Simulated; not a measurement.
# Timings for BaZn2Bi2: PBE and HSE06

The system is a crystal of composition BaZn2Bi2. A run at the HSE06 level (5 atoms, 6×6×2 k mesh) needed 1.8 min, on 4 threads of an Arm Neoverse N1.

Cell: 5 atoms, space group P-3m1, edges of 4.717, 4.717 and 8.094 Å, angles of 90°, 90° and 120°, 31.19 Å³ per atom. Single points with forces and stress, computed with an electronic-structure code. Settings: plane waves to 420 eV with PAW; a 6×6×2 k mesh; no spin polarisation. Hardware for each run: 4 threads of an Arm Neoverse N1.

| Method | Gap (eV) | Pressure (GPa) | Largest force (eV/Å) | Wall time | Notes |
| --- | --- | --- | --- | --- | --- |
| PBE | none | 1.2 | 0.124 | 4.4 s | also fields on a grid |
| HSE06 | none | 0.3 | 0.083 | 1.8 min |  |

No ratio is drawn from the two times, since the runs differ in settings.

The HSE06 run was launched with `dft run input.yaml --threads 4 --pin off --max-ram 4608MiB --backend cpu --events-out ev --progress --plain --runs-dir out`.

Times are wall-clock times, each measured once on a shared host, where other jobs can slow it. The program was a development build of December 2026, and later builds may differ in speed. The results hold for the settings shown, and need not be converged.
